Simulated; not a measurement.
# The cost of calculations on C3H9BF2Si2

C3H9BF2Si2 (SMILES C[SiH2]C=C([SiH3])B(F)F) has 17 atoms, and is taken here as neutral and with spin multiplicity 1. A run at the CCSD(T)/def2-SVP level (165 basis functions) took 70 s, on 4 threads of an Arm Neoverse V1.

Neighbour distances include: Si–C 1.88 to 1.90 Å, B–F 1.33 Å, C–C 1.36 Å, B–C 1.55 Å. Single points, run with an electronic-structure code. Each run used 4 threads of an Arm Neoverse V1.

| Method | Basis | Energy (hartree) | Correlation energy (hartree) | Wall time | Notes |
| --- | --- | --- | --- | --- | --- |
| MP2 | def2-TZVPP (396 functions) | −921.89484 | −1.33122 | 19 s | 16 frozen orbitals |
| CCSD(T) | def2-SVP (165 functions) | −921.11152 | −1.15959 | 70 s | 16 frozen orbitals |

No ratio is drawn from the two times, since the runs differ in settings.

Another geometry was used too. Neighbour distances include: Si–C 1.89 to 1.90 Å, B–F 1.32 to 1.33 Å, C–C 1.35 Å, B–C 1.54 Å. Single point, run with an electronic-structure code. Settings: def2-SVP (165 functions); no search from other starts. r²SCAN-D4 took 2.7 s on 4 threads of an Arm Neoverse V1. Result: energy −922.70052 hartree.

The CCSD(T)/def2-SVP run was launched with `dft run input.yaml --threads 4 --pin off --max-ram 7830MiB --events-out events.jsonl --progress --plain --runs-dir runs`.

Times are wall-clock times, each measured once on a shared host, where other jobs can slow it. The program was a development build of December 2026, and later builds may differ in speed. Unless noted, its times include a search for a lower state from other starts. The results hold for the settings shown, and need not be converged.
